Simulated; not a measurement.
The cost of calculations on CH3BFNS

CH3BFNS (SMILES N=CB(F)S) has 8 atoms, and is taken here as neutral and with spin multiplicity 1. A run at the CCSD(T)/def2-TZVPP level (208 basis functions) finished in 74 s, on 2 threads of an Intel Xeon Platinum 8559C (Emerald Rapids).

Neighbour distances include: B–S 1.79 Å, B–F 1.33 Å, C–N 1.27 Å, B–C 1.57 Å. Single points, run with an electronic-structure code. Each run used 2 threads of an Intel Xeon Platinum 8559C (Emerald Rapids).

Method     Basis                       Energy (hartree)  Correlation energy (hartree)  HOMO–LUMO gap (eV)  Dipole (D)  Wall time  Notes
LDA        def2-TZVPP (208 functions)  −614.62512        –                             2.91                –           2.5 s
BLYP-D4    def2-TZVPP (208 functions)  −617.68220        –                             3.16                –           2.4 s
B97M-V     def2-TZVPP (208 functions)  −617.58567        –                             3.85                –           7.5 s
r²SCAN-D4  def2-TZVPP (208 functions)  −617.58081        –                             3.55                1.61        4.2 s      also forces
HSE06-D4   def2-TZVPP (208 functions)  −617.32303        –                             4.79                –           3.5 s
PBE0-D4    def2-TZVPP (208 functions)  −617.34127        –                             5.58                –           2.6 s
ωB97X-V    def2-TZVPP (208 functions)  −617.58669        –                             10.32               –           6.5 s
PBE-QIDH   def2-TZVPP (208 functions)  −617.21867        –                             –                   –           5.5 s      9 frozen orbitals
MP2        def2-QZVPP (388 functions)  −616.85745        −0.94478                      –                   –           22 s       9 frozen orbitals
RPA@PBE    def2-TZVPP (208 functions)  −617.23243        −1.39904                      –                   –           5.5 s      9 frozen orbitals
CCSD(T)    def2-TZVPP (208 functions)  −616.83843        −0.94646                      –                   –           74 s       9 frozen orbitals

At the same numerical settings on the same kind of machine, PBE-QIDH/def2-TZVPP took about 2.2 times as long as LDA/def2-TZVPP, RPA@PBE/def2-TZVPP about 2.2 times and CCSD(T)/def2-TZVPP about 30 times. No ratio to LDA/def2-TZVPP is drawn for r²SCAN-D4/def2-TZVPP or MP2/def2-QZVPP, since the runs differ in settings.

The CCSD(T)/def2-TZVPP run was launched with:
    dft run in.yaml --threads 2 --pin off --events-out ev --progress --plain --max-ram 4352MiB

Times are wall-clock times, each measured once on a host shared with other jobs, which makes it rough. The program was a development build of December 2026, and later builds may differ in speed. Unless noted, its times include a search for a lower state from other starts. Results belong to these settings; their convergence is not shown here.
